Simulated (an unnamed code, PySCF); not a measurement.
How long does MP2 take for CH7O2PSi2?

CH7O2PSi2 (SMILES O=CO[SiH2]P[SiH3]) has 13 atoms, and is taken here as neutral and with spin multiplicity 1. A run at the MP2/def2-TZVPP level (317 basis functions) finished in 7.2 s in the unnamed code, on 4 threads of an Arm Neoverse V2.

Neighbour distances include: Si–P 2.25 to 2.29 Å, Si–O 1.73 Å, C–O 1.21 to 1.33 Å, P–H 1.43 Å. Single points, computed with the unnamed code. Each run used 4 threads of an Arm Neoverse V2.

Method   Basis                       Energy (hartree)  Correlation energy (hartree)  Wall time  Notes
MP2      def2-TZVPP (317 functions)  −1111.47199       −1.02330                      7.2 s      18 frozen orbitals
CCSD(T)  def2-SVP (131 functions)    −1110.79379       −0.90143                      13 s       18 frozen orbitals

No ratio is drawn from the two times, since the runs differ in settings.

Another geometry was used too. Neighbour distances include: Si–P 2.24 to 2.27 Å, Si–O 1.73 Å, C–O 1.20 to 1.32 Å, P–H 1.43 Å. NMR calculation, run with PySCF 2.14.0 (with in-house routines). Settings: pcSseg-2 (335 functions); density fitting; CAM-B3LYP. Result: mean C shielding 7.2 ppm, mean H shielding 26.67 ppm, HOMO–LUMO gap 9.29 eV.

Another geometry was used too. Neighbour distances include: Si–P 2.21 to 2.26 Å, Si–O 1.68 Å, C–O 1.20 to 1.30 Å, P–H 1.38 Å. Single point, run with the unnamed code. Settings: def2-SVP (131 functions); no search from other starts. r²SCAN-D4 took 1.8 s on 4 threads of an Arm Neoverse V2. Result: energy −1112.54096 hartree.

The MP2/def2-TZVPP run was launched with:
    dft run input.yaml --threads 4 --pin off --max-ram 7830MiB --events-out events.jsonl --progress --plain --runs-dir runs

Each time is the wall time of a single run on a shared host, where other jobs can slow it. The times of the unnamed code are those of a development build of December 2026. Unless noted, its times include a search for a lower state from other starts. The results hold for the settings shown, and need not be converged.
